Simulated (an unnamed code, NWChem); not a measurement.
# The cost of calculations on InH3F

InH3F (SMILES [F][InH3-]) has 5 atoms, and is taken here with a charge of −1 and with spin multiplicity 1.

Neighbour distances: In–F 2.02 Å, In–H 1.70 to 1.71 Å. Single points, run with the unnamed code. Settings: STO-3G (35 functions). Hardware for each run: 1 thread of an Arm Neoverse V2.

| Method | Energy (hartree) | Correlation energy (hartree) | Wall time | Notes |
| --- | --- | --- | --- | --- |
| PBE | −5784.23541 | – | 1.7 s |  |
| SVWN5 | −5778.62961 | – | 1.1 s |  |
| r²SCAN | −5785.10551 | – | 3.9 s |  |
| HF | −5782.52075 | – | 0.44 s |  |
| B3LYP | −5784.94115 | – | 1.8 s |  |
| PBE0 | −5784.58214 | – | 1.8 s |  |
| ωB97M-V | −5785.04930 | – | 23 s |  |
| B2PLYP | −5784.34504 | – | 2.6 s | 19 frozen orbitals |
| MP2 | −5782.56851 | −0.04776 | 0.48 s | 19 frozen orbitals |
| RPA@PBE | −5782.62384 | −0.13980 | 2.5 s | 19 frozen orbitals |
| CCSD(T) | −5782.58990 | −0.06915 | 0.56 s | 19 frozen orbitals |
| CCSDT | −5782.59025 | −0.06949 | 0.80 s | 19 frozen orbitals |
| CCSDT(Q) | −5782.59033 | −0.06958 | 0.93 s | 19 frozen orbitals |
| CCSDTQ | −5782.59033 | −0.06958 | 17 s | 19 frozen orbitals |
| full CI | −5782.59033 | – | 12 s | 19 frozen orbitals |

On like hardware and at like settings, B2PLYP took about 1.6 times as long as PBE, RPA@PBE about 1.5 times and full CI about 7.0 times. No ratio to PBE is drawn for some of the others, because of different settings or a very short run. CCSDTQ lies 0.43 millihartree below CCSD(T).

The geometry is the same as above. Single points, computed with NWChem 7.3.0. Each one ran with 1 thread of an Intel Xeon 6975P-C (Granite Rapids).

| Method | Basis | Energy (hartree) | Correlation energy (hartree) | HOMO–LUMO gap (eV) | Notes |
| --- | --- | --- | --- | --- | --- |
| BLYP | 3-21G (46 functions) | −5818.31488 | – | 4.86 | also forces |
| r²SCAN | def2-TZVP (99 functions) | −291.90614 | – | – | core potential; also forces |
| HF | def2-SVP (55 functions) | −290.32453 | – | 12.84 | core potential; also forces |
| B3LYP | def2-TZVP (99 functions) | −291.95445 | – | 6.35 | core potential; also forces |
| CCSD(T) | def2-SVP (55 functions) | −290.65933 | −0.33480 | – | 5 frozen orbitals; core potential |

The highest filled level lies above zero in at least one run, where the extra charge is then held only by the finite basis.

The CCSD(T)/def2-SVP run was launched with `nwchem fh3in.nw > fh3in.out`.

Each time is the wall time of a single run on a host shared with other jobs, which makes it rough. The times of the unnamed code are those of a development build of December 2026. Unless noted, its times include a search for a lower state from other starts. The results hold for the settings shown, and need not be converged.
